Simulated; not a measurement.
# What PBE and PBE-QIDH cost for C21H18N2S3

C21H18N2S3 has 44 atoms, and is taken here with a charge of +1 and with spin multiplicity 2. A run at the PBE-QIDH/def2-TZVP level (932 basis functions) needed 30 s, on one NVIDIA H100 GPU and 2 threads of an AMD EPYC 7R13 (Zen 3), building on an earlier run. Every run below took under a minute.

Neighbour distances: C–S 1.75 to 1.77 Å, C–N 1.18 to 1.45 Å, C–C 1.37 to 1.44 Å, C–H 1.10 to 1.12 Å. Single points, run with an electronic-structure code. Settings: def2-TZVP (932 functions); unrestricted; no search from other starts; density fitting. Hardware for each run: one NVIDIA H100 GPU and 2 threads of an AMD EPYC 7R13 (Zen 3).
- PBE-D4 (started from an earlier run): 17 s; energy −2113.63258 hartree
- PBE0-D4: 26 s; energy −2113.76014 hartree
- PBE-QIDH (38 frozen orbitals; started from an earlier run): 30 s; energy −2113.24128 hartree

No ratio to PBE-D4 is drawn for PBE0-D4 or PBE-QIDH, because of different settings or a start from an earlier run. ⟨S²⟩ of the unrestricted determinant reaches 1.69, against 0.75 for a pure spin state.

The PBE-QIDH run was launched with `dft run in.yaml --threads 2 --pin off --events-out ev --progress --plain --max-ram 32768MiB --backend cuda --devices 0, --max-vram 18GiB`.

Times are wall-clock times, each measured once on a host shared with other jobs, which makes it rough. Other jobs may have used the GPU too. The program was a development build of December 2026, and later builds may differ in speed. Results belong to these settings; their convergence is not shown here.
